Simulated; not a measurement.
# The cost of calculations on Si2H7S

Si2H7S has 10 atoms, and is taken here as neutral and with spin multiplicity 2. A run at the CCSD(T)/def2-TZVPP level (224 basis functions) finished in 2.7 min, on 4 threads of an Arm Neoverse V1.

Neighbour distances: Si–Si 2.34 Å, S–H 1.34 Å, Si–H 1.49 to 1.59 Å. No bond of normal length joins Si2H6 and HS, which come within 1.79 Å. Single points, computed with an electronic-structure code. Settings: unrestricted. Hardware for each run: 4 threads of an Arm Neoverse V1.

| Method | Basis | Energy (hartree) | Correlation energy (hartree) | Wall time | Notes |
| --- | --- | --- | --- | --- | --- |
| LDA | def2-TZVPP (224 functions) | −977.57822 | – | 1.8 s |  |
| PBE-D4 | def2-TZVPP (224 functions) | −980.86718 | – | 3.5 s |  |
| B97M-V | def2-TZVPP (224 functions) | −981.09513 | – | 13 s |  |
| r²SCAN-D4 | def2-TZVPP (224 functions) | −981.26280 | – | 8.0 s |  |
| HF | STO-3G (34 functions) | −968.37809 | – | 0.20 s |  |
| B3LYP-D4 | def2-TZVPP (224 functions) | −981.42884 | – | 5.0 s |  |
| PBE0-D4 | def2-TZVPP (224 functions) | −980.96038 | – | 6.5 s |  |
| ωB97M-V | def2-TZVPP (224 functions) | −981.24631 | – | 16 s |  |
| PBE-QIDH | def2-TZVPP (224 functions) | −980.69260 | – | 7.5 s | 15 frozen orbitals |
| MP2 | def2-QZVPP (420 functions) | −979.93909 | −0.46926 | 35 s | 15 frozen orbitals |
| RPA@PBE | def2-TZVPP (224 functions) | −980.25684 | −0.87232 | 6.0 s | 15 frozen orbitals |
| CCSD(T) | def2-TZVPP (224 functions) | −979.96647 | −0.52629 | 2.7 min | 15 frozen orbitals |

No ratio to PBE-D4/def2-TZVPP is drawn for the higher levels, because of different settings or searches for a lower state.

The CCSD(T)/def2-TZVPP run was launched with `dft run in.yaml --threads 4 --pin off --events-out ev --progress --plain --max-ram 9574MiB`.

Each time is the wall time of a single run on a shared host, where other jobs can slow it. The times of the program are those of a development build of December 2026. Unless noted, its times include a search for a lower state from other starts. Results belong to these settings; their convergence is not shown here.
